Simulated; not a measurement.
# Ba7Zr8SnO24 at 4 levels of theory: results, times and hardware

The system is a supercell of composition Ba7Zr8SnO24 with a charge of +1 per cell. A run at the HSE06 level (40 atoms, 1×1×1 shifted k mesh) took 15 s, on one NVIDIA GB200 GPU and 8 threads of an Arm Neoverse V2. Every run below took under five minutes.

Cell: 40 atoms, edges of 8.362 Å, angles of 90°, 14.62 Å³ per atom. Single points with forces, populations and analysis of states, run with an electronic-structure code. Settings: a 1×1×1 shifted k mesh; spin-polarised; symmetry off.

| Method | Basis | Gap (eV) | Largest force (eV/Å) | Net moment (μB) | Wall time | Hardware |
| --- | --- | --- | --- | --- | --- | --- |
| PBE | PAW, 420 eV | 0.61 | 0.310 | 1.00 | 55 s | 2 threads, AMD EPYC 7R13 (Zen 3) |
| r²SCAN | PAW, 500 eV | 1.11 | 0.331 | 1.00 | 1.7 min | 2 threads, AMD EPYC 7R13 (Zen 3) |
| HSE06 | PAW, 420 eV | 1.78 | 0.666 | 1.00 | 15 s | 1 × NVIDIA GB200 + 8 threads, Arm Neoverse V2 |
| PBE0 | PAW, 420 eV | 2.52 | 0.657 | 1.00 | 37 s | 1 × NVIDIA H100 + 2 threads, AMD EPYC 7R13 (Zen 3) |

No ratio to PBE is drawn for r²SCAN, HSE06 or PBE0, since the runs differ in hardware or settings. The gap is 1.17 eV wider with HSE06 than with PBE.

The HSE06 run was launched with `dft run in.yaml --threads 8 --pin off --max-ram 118750MiB --runs-dir r --events-out ev --progress --plain --backend cuda --devices 0, --max-vram 170GiB`.

Each time is the wall time of a single run on a host shared with other jobs, which makes it rough. Other jobs may have used the GPU too. The times of the program are those of a development build of December 2026. With spin, its times can include a search for a lower state. Gaps lie between the cell's highest filled and lowest empty level on the k mesh. The 1×1×1 mesh is coarse, and a denser one would cost more. Results belong to these settings; their convergence is not shown here.
